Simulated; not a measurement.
# The cost of calculations on Si2H9O2F

Si2H9O2F has 14 atoms, and is taken here as neutral and with spin multiplicity 1. A run at the CCSD(T)/def2-TZVPP level (303 basis functions) took 4.4 min, on 8 threads of an Intel Xeon at 2.5 GHz.

Neighbour distances: Si–O 1.63 to 1.64 Å, Si–H 1.48 to 1.49 Å, F–H 0.95 Å, O–H 0.96 Å. No bond of normal length joins Si2H6O, HF and H2O, which come within 1.62 Å. The geometry need not be a minimum. Single points, computed with an electronic-structure code. Hardware for each run: 8 threads of an Intel Xeon at 2.5 GHz.

| Method | Basis | Energy (hartree) | Correlation energy (hartree) | HOMO–LUMO gap (eV) | Wall time | Notes |
| --- | --- | --- | --- | --- | --- | --- |
| LDA | def2-TZVPP (303 functions) | −830.79208 | – | – | 7.0 s |  |
| PBE-D4 | def2-TZVPP (303 functions) | −834.34061 | – | – | 8.1 s |  |
| B97M-V | def2-TZVPP (303 functions) | −834.67629 | – | – | 16 s |  |
| r²SCAN-D4 | def2-TZVPP (303 functions) | −834.73941 | – | – | 11 s |  |
| HF | STO-3G (42 functions) | −822.11245 | – | – | 0.30 s |  |
| B3LYP-D4 | def2-TZVPP (303 functions) | −834.98318 | – | – | 10 s |  |
| PBE0-D4 | def2-TZVPP (303 functions) | −834.40619 | – | 8.47 | 8.6 s |  |
| ωB97M-V | def2-TZVPP (303 functions) | −834.77482 | – | – | 18 s |  |
| B2PLYP | def2-TZVPP (303 functions) | −834.51822 | – | – | 14 s | 13 frozen orbitals |
| MP2 | def2-QZVPP (581 functions) | −833.65368 | −1.11697 | – | 32 s | 13 frozen orbitals |
| RPA@PBE | def2-TZVPP (303 functions) | −834.13304 | −1.69857 | – | 15 s | 13 frozen orbitals |
| CCSD(T) | def2-TZVPP (303 functions) | −833.61812 | −1.11275 | – | 4.4 min | 13 frozen orbitals |

No ratio to PBE-D4/def2-TZVPP is drawn for the higher levels, because of different settings or possibly different loads on the hosts.

The CCSD(T)/def2-TZVPP run was launched with `dft run in.yaml --threads 8 --pin off --events-out ev --progress --plain --max-ram 19148MiB`.

Times are wall-clock times, each measured once on a host shared with other jobs, which makes it rough. The times of the program are those of a development build of December 2026. Unless noted, its times include a search for a lower state from other starts. Results belong to these settings; their convergence is not shown here.
